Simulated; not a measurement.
Ge6H12: results and run times by method

Ge6H12 has 18 atoms, and is taken here as neutral and with spin multiplicity 1. A run at the RPA@PBE/def2-SVP level (252 basis functions) needed 21 s, on 4 threads of an Arm Neoverse V2, building on an earlier run. Every run below took under a minute.

Neighbour distances: Ge–Ge 2.43 Å, Ge–H 1.54 Å. Single points, run with an electronic-structure code. Settings: no search from other starts; started from an earlier run. Hardware for each run: 4 threads of an Arm Neoverse V2.

Method     Basis                      Energy (hartree)  Correlation energy (hartree)  HOMO–LUMO gap (eV)  Wall time  Notes
PBE-D4     def2-SVP (252 functions)   −12465.83504      –                             5.56                5.5 s
r²SCAN-D4  def2-TZVP (360 functions)  −12469.26040      –                             5.93                21 s
HF         def2-TZVP (360 functions)  −12459.24648      –                             12.16               20 s
PBE0-D4    def2-SVP (252 functions)   −12466.18358      –                             7.34                14 s
B2PLYP     def2-TZVP (360 functions)  −12467.06374      –                             –                   40 s       54 frozen orbitals
MP2        def2-SVP (252 functions)   −12459.06202      −1.40042                      –                   17 s       54 frozen orbitals
RPA@PBE    def2-SVP (252 functions)   −12459.67940      −2.14441                      –                   21 s       54 frozen orbitals

No ratio to PBE-D4/def2-SVP is drawn for the higher levels, because of different settings or a start from an earlier run.

The RPA@PBE/def2-SVP run was launched with:
    dft run in.yaml --threads 4 --pin off --events-out ev --progress --plain --max-ram 4787MiB

Each time is the wall time of a single run on a shared host, where other jobs can slow it. The program was a development build of December 2026, and later builds may differ in speed. Results belong to these settings; their convergence is not shown here.
